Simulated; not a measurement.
# CuGaBr4: results and run times by method

The system is a crystal of composition CuGaBr4. A relaxation of cell and atoms at the r²SCAN+rVV10 level (6 atoms, 6×6×4 k mesh) took 65 s, on 2 threads of an Intel Xeon 6975P-C (Granite Rapids).

Starting cell: 6 atoms, space group P4/mmm, edges of 4.657, 4.657 and 6.634 Å, angles of 90°, 23.98 Å³ per atom. Relaxation of cell and atoms, run with an electronic-structure code. Further output: fields on a grid. Settings: plane waves to 500 eV with PAW; a 6×6×4 k mesh; no spin polarisation. r²SCAN+rVV10 took 65 s on 2 threads of an Intel Xeon 6975P-C (Granite Rapids). Result: relaxed volume 24.44 Å³/atom, no gap.

Starting cell: 6 atoms, space group P1, edges of 4.696, 4.703 and 6.536 Å, angles of 90.5°, 90.7° and 89.9°, 24.05 Å³ per atom. Relaxation of cell and atoms, computed with an electronic-structure code. Settings: plane waves to 420 eV with PAW; a 4×4×4 k mesh; no spin polarisation. PBEsol took 94 s on 2 threads of an Intel Xeon 6975P-C (Granite Rapids). Result: relaxed volume 29.08 Å³/atom, gap 1.46 eV.

The r²SCAN+rVV10 run was launched with `dft run input.yaml --threads 2 --pin off --max-ram 2211MiB --backend cpu --events-out ev --progress --plain --runs-dir out`.

Each time is the wall time of a single run on a host shared with other jobs, which makes it rough. The program was a development build of December 2026, and later builds may differ in speed. Gaps are read on the k mesh, which can miss the band edges. The results hold for the settings shown, and need not be converged.
